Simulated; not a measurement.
# Si2H2OCl: results and run times by method

Si2H2OCl (SMILES O[Si]=[SiH]Cl) has 6 atoms, and is taken here as neutral and with spin multiplicity 2. A run at the r²SCAN-D4/def2-SVP level (78 basis functions) took 7.8 s, on 1 thread of an Intel Xeon at 2.5 GHz (Skylake/Cascade Lake). Every run below took under ten seconds.

Neighbour distances include: Si–Cl 2.08 Å, Si–Si 2.22 Å, Si–O 1.64 Å, Si–H 1.49 Å. Single points, computed with an electronic-structure code. Settings: unrestricted. Each run used 1 thread of an Intel Xeon at 2.5 GHz (Skylake/Cascade Lake).

| Method | Basis | Energy (hartree) | Wall time | Notes |
| --- | --- | --- | --- | --- |
| r²SCAN-D4 | def2-SVP (78 functions) | −1115.10212 | 7.8 s | no search from other starts |
| HF | STO-3G (34 functions) | −1100.75217 | 1.5 s |  |

No ratio is drawn from the two times, since the runs differ in settings.

The r²SCAN-D4/def2-SVP run was launched with `dft run input.yaml --threads 1 --pin off --max-ram 2610MiB --events-out events.jsonl --progress --plain --runs-dir runs`.

Each time is the wall time of a single run on a shared host, where other jobs can slow it. The program was a development build of December 2026, and later builds may differ in speed. Unless noted, its times include a search for a lower state from other starts. Results belong to these settings; their convergence is not shown here.
